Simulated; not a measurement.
# C2H4BNO: results and run times by method

C2H4BNO (SMILES N=C1BCO1) has 9 atoms, and is taken here as neutral and with spin multiplicity 1. A run at the CCSD(T)/def2-TZVPP level (211 basis functions) finished in 85 s, on 2 threads of an Arm Neoverse V2. Every run below took under five minutes.

Neighbour distances include: C–O 1.38 to 1.46 Å, C–N 1.26 Å, B–C 1.57 to 1.58 Å, N–H 1.02 Å. Single points, computed with an electronic-structure code. Hardware for each run: 2 threads of an Arm Neoverse V2.

| Method | Basis | Energy (hartree) | Correlation energy (hartree) | HOMO–LUMO gap (eV) | Dipole (D) | Wall time | Notes |
| --- | --- | --- | --- | --- | --- | --- | --- |
| LDA | def2-TZVPP (211 functions) | −231.48503 | – | 2.43 | – | 1.2 s |  |
| revPBE-D4 | def2-TZVPP (211 functions) | −233.42191 | – | 2.63 | – | 2.0 s |  |
| B97M-V | def2-TZVPP (211 functions) | −233.44765 | – | 3.28 | – | 9.5 s |  |
| r²SCAN-D4 | def2-TZVPP (211 functions) | −233.33572 | – | 3.11 | 3.58 | 4.7 s | also forces |
| CAM-B3LYP-D4 | def2-TZVPP (211 functions) | −233.36155 | – | 7.58 | – | 2.7 s |  |
| HSE06-D4 | def2-TZVPP (211 functions) | −233.18460 | – | 4.21 | – | 2.6 s |  |
| PBE0-D4 | def2-TZVPP (211 functions) | −233.19712 | – | 5.01 | – | 2.5 s |  |
| B2PLYP | def2-TZVPP (211 functions) | −233.27959 | – | – | – | 5.0 s | 5 frozen orbitals |
| MP2 | def2-QZVPP (405 functions) | −232.99401 | −0.90241 | – | – | 19 s | 5 frozen orbitals |
| RPA@PBE | def2-TZVPP (211 functions) | −233.37611 | −1.35148 | – | – | 5.5 s | 5 frozen orbitals |
| CCSD(T) | def2-TZVPP (211 functions) | −232.98874 | −0.90765 | – | – | 85 s | 5 frozen orbitals |

On like hardware and at like settings, B2PLYP/def2-TZVPP took about 4.2 times as long as LDA/def2-TZVPP, RPA@PBE/def2-TZVPP about 4.6 times and CCSD(T)/def2-TZVPP about 71 times. No ratio to LDA/def2-TZVPP is drawn for r²SCAN-D4/def2-TZVPP or MP2/def2-QZVPP, since the runs differ in settings.

The CCSD(T)/def2-TZVPP run was launched with `dft run in.yaml --threads 2 --pin off --events-out ev --progress --plain --max-ram 4352MiB`.

Each time is the wall time of a single run on a shared host, where other jobs can slow it. The times of the program are those of a development build of December 2026. Unless noted, its times include a search for a lower state from other starts. Results belong to these settings; their convergence is not shown here.
